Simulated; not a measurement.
How long does CCSD(T) take for AlBSiH5?

AlBSiH5 has 8 atoms, and is taken here with a charge of −1 and with spin multiplicity 1. A run at the CCSD(T)/def2-TZVPPD level (218 basis functions) finished in 48 s, on 2 threads of an Arm Neoverse V2.

Neighbour distances: B–Si 1.98 Å, Al–B 2.06 Å, Si–H 1.51 to 1.52 Å, B–H 1.21 to 1.26 Å. Single points, run with an electronic-structure code. Settings: def2-TZVPPD (218 functions). Each run used 2 threads of an Arm Neoverse V2.

Method     Energy (hartree)  Correlation energy (hartree)  HOMO–LUMO gap (eV)  Wall time  Notes
PBE-D4     −559.46815        –                             –                   2.8 s
r²SCAN-D4  −559.72068        –                             –                   5.5 s
B3LYP-D4   −559.86393        –                             –                   3.8 s
PBE0-D4    −559.52637        –                             2.96                3.5 s
ωB97M-V    −559.72719        –                             –                   13 s
CCSD(T)    −558.83598        −0.40858                      –                   48 s       11 frozen orbitals

On like hardware and at like settings, r²SCAN-D4 took about 2.0 times as long as PBE-D4, ωB97M-V about 4.5 times and CCSD(T) about 17 times.

The CCSD(T) run was launched with:
    dft run in.yaml --threads 2 --pin off --events-out ev --progress --plain --max-ram 4352MiB

Each time is the wall time of a single run on a host shared with other jobs, which makes it rough. The times of the program are those of a development build of December 2026. Unless noted, its times include a search for a lower state from other starts. The results hold for the settings shown, and need not be converged.
